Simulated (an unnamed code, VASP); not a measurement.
Timings for Al36CN36O: PBE, HSE06 and more

The system is a slab of composition Al36CN36O. A run at the HSE06-D3(BJ) level (74 atoms, 1×1×1 k mesh) needed 73 s in the unnamed code, on 8 threads of an Arm Neoverse V1.

Cell: 74 atoms, edges of 9.336, 9.964 and 21.788 Å, angles of 90°. Single points, run with the unnamed code. Settings: a 1×1×1 k mesh; no spin polarisation.

Method        Basis        Gap (eV)  Largest force (eV/Å)  Wall time  Hardware                                            Notes
LDA           PAW, 420 eV  1.55      2.806                 2.1 s      1 × NVIDIA H100 + 4 threads, AMD EPYC 7R13 (Zen 3)  also forces
PBE-D4        PAW, 420 eV  1.54      2.601                 2.0 s      1 × NVIDIA H100 + 4 threads, AMD EPYC 7R13 (Zen 3)  also forces
r²SCAN        PAW, 500 eV  1.91      2.898                 4.5 s      1 × NVIDIA H100 + 4 threads, AMD EPYC 7R13 (Zen 3)  also forces
HSE06-D3(BJ)  PAW, 420 eV  2.61      –                     73 s       8 threads, Arm Neoverse V1
HSE06-D3(BJ)  PAW, 420 eV  2.61      –                     7.8 s      1 × NVIDIA H100 + 4 threads, AMD EPYC 7R13 (Zen 3)

No ratio to PBE-D4 is drawn for r²SCAN, HSE06-D3(BJ) (CPU) or HSE06-D3(BJ) (GPU), since the runs differ in hardware or settings. The gap is 1.07 eV wider with HSE06-D3(BJ) (CPU) than with PBE-D4. The forces show that the atoms are well away from equilibrium.

The cell is the same as above. Single points with forces and stress, run with VASP 6.6.1. Settings: a 1×1×1 k mesh; no spin polarisation.

Method         Basis                      Gap (eV)  Largest force (eV/Å)  Hardware                                              Notes
revPBE-D3(BJ)  PAW (Al, C, N, O), 520 eV  1.56      2.618                 1 × NVIDIA H100 + 1 MPI rank, AMD EPYC 7R13 (Zen 3)
r²SCAN+rVV10   PAW (Al, C, N, O), 580 eV  1.87      2.874                 1 MPI rank, Intel Xeon
HSE06-D3(BJ)   PAW (Al, C, N, O), 520 eV  2.61      3.190                 1 × NVIDIA H100 + 4 MPI ranks, AMD EPYC 7R13 (Zen 3)  PRECFOCK = Fast

The gap is 1.05 eV wider with HSE06-D3(BJ) than with revPBE-D3(BJ). The forces show that the atoms are well away from equilibrium.

The HSE06-D3(BJ) (unnamed code, CPU) run was launched with:
    dft run input.yaml --threads 8 --pin off --max-ram 15360MiB --backend cpu --events-out ev --progress --plain --runs-dir out

Times are wall-clock times, each measured once on a shared host, where other jobs can slow it. Other jobs may have used the GPU too. The times of the unnamed code are those of a development build of December 2026. Gaps lie between the cell's highest filled and lowest empty level on the k mesh. Results belong to these settings; their convergence is not shown here.
